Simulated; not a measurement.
Timings for PbS2: PBE, CCSD(T) and more

PbS2 has 3 atoms, and is taken here with a charge of −1 and with spin multiplicity 4, which need not be its ground state. A run at the CCSD(T)/def2-TZVPPD level (158 basis functions) needed 19 s, on 4 threads of an Arm Neoverse V2, building on an earlier run. Every run below took under a minute.

Neighbour distances: Pb–S 2.57 Å. Single points, run with an electronic-structure code. Settings: unrestricted; no search from other starts; core potential; started from an earlier run. Hardware for each run: 4 threads of an Arm Neoverse V2.

Method     Basis                        Energy (hartree)  Correlation energy (hartree)  Wall time  Notes
LDA        def2-TZVPD (148 functions)   −986.32303        –                             4.1 s
PBE-D4     def2-TZVPD (148 functions)   −989.01697        –                             9.5 s
r²SCAN-D4  def2-TZVPD (148 functions)   −989.35435        –                             13 s
PBE0-D4    def2-TZVPD (148 functions)   −989.03653        –                             7.5 s
ωB97M-V    def2-TZVPD (148 functions)   −989.18885        –                             32 s
ωB97X-V    def2-TZVPD (148 functions)   −989.14459        –                             23 s
PBE-QIDH   def2-TZVPD (148 functions)   −988.62682        –                             9.0 s      14 frozen orbitals
MP2        def2-TZVPD (148 functions)   −987.64980        −0.68139                      2.9 s      14 frozen orbitals
RPA@PBE    def2-TZVPD (148 functions)   −987.95337        −1.09466                      13 s       14 frozen orbitals
CCSD(T)    def2-TZVPPD (158 functions)  −987.69453        −0.72604                      19 s       14 frozen orbitals

No ratio to PBE-D4/def2-TZVPD is drawn for the higher levels, because of different settings or a start from an earlier run. The highest filled level lies above zero in at least one run, where the extra charge is then held only by the finite basis.

The CCSD(T)/def2-TZVPPD run was launched with:
    dft run in.yaml --threads 4 --pin off --events-out ev --progress --plain --max-ram 3916MiB

Each time is the wall time of a single run on a host shared with other jobs, which makes it rough. The program was a development build of December 2026, and later builds may differ in speed. Results belong to these settings; their convergence is not shown here.
